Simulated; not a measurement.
# Timings for C5H7NS: r²SCAN, CCSD(T) and more

C5H7NS (SMILES N#CC1CC(S)C1) has 14 atoms, and is taken here as neutral and with spin multiplicity 1. A run at the CCSD(T)/def2-SVP level (137 basis functions) finished in 40 s, on 2 threads of an Arm Neoverse V2.

Neighbour distances include: C–S 1.82 Å, C–N 1.17 Å, C–C 1.46 to 1.57 Å, S–H 1.36 Å. Single points, run with an electronic-structure code. Hardware for each run: 2 threads of an Arm Neoverse V2.
- MP2 (def2-TZVPP, 326 functions; 11 frozen orbitals): 18 s; energy −646.64278 hartree, correlation energy −1.18708 hartree
- CCSD(T) (def2-SVP, 137 functions; 11 frozen orbitals): 40 s; energy −646.10428 hartree, correlation energy −1.06283 hartree

No ratio is drawn from the two times, since the runs differ in settings.

Another geometry was used too. Neighbour distances include: C–S 1.83 Å, C–N 1.14 Å, C–C 1.43 to 1.55 Å, S–H 1.33 Å. Single point, run with an electronic-structure code. Settings: def2-SVP (137 functions); no search from other starts. r²SCAN-D4 took 3.6 s on 2 threads of an Arm Neoverse V2. Result: energy −647.15508 hartree, HOMO–LUMO gap 5.79 eV.

The CCSD(T)/def2-SVP run was launched with `dft run input.yaml --threads 2 --pin off --max-ram 5220MiB --events-out events.jsonl --progress --plain --runs-dir runs`.

Times are wall-clock times, each measured once on a host shared with other jobs, which makes it rough. The program was a development build of December 2026, and later builds may differ in speed. Unless noted, its times include a search for a lower state from other starts. Results belong to these settings; their convergence is not shown here.
